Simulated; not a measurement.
# The cost of calculations on K2Pt

The system is a periodic cell of composition K2Pt. A relaxation of cell and atoms at the r²SCAN+rVV10 level (6 atoms, 6×6×4 k mesh) took 94 s, on 2 threads of an AMD EPYC 7R13 (Zen 3).

Starting cell: 6 atoms, edges of 5.322, 5.322 and 7.065 Å, angles of 90°, 90° and 119.7°, 28.97 Å³ per atom. Relaxation of cell and atoms, computed with an electronic-structure code. Settings: plane waves to 500 eV with PAW; a 6×6×4 k mesh; no spin polarisation. r²SCAN+rVV10 took 94 s on 2 threads of an AMD EPYC 7R13 (Zen 3). Result: relaxed volume 28.66 Å³/atom, gap 1.60 eV.

Starting cell: 6 atoms, space group Cmc2_1, edges of 5.078, 5.078 and 9.037 Å, angles of 90°, 90° and 111.8°, 36.05 Å³ per atom. Relaxation of cell and atoms, computed with an electronic-structure code. Further output: fields on a grid. Settings: plane waves to 420 eV with PAW; a 4×4×2 k mesh; no spin polarisation. PBEsol took 28 s on 2 threads of an AMD EPYC 7R13 (Zen 3). Result: relaxed volume 28.97 Å³/atom, gap 1.40 eV.

The r²SCAN+rVV10 run was launched with `dft run input.yaml --threads 2 --pin off --max-ram 20275MiB --backend cpu --events-out ev --progress --plain --runs-dir out`.

Times are wall-clock times, each measured once on a shared host, where other jobs can slow it. The times of the program are those of a development build of December 2026. Gaps are read on the k mesh, which can miss the band edges. Results belong to these settings; their convergence is not shown here.
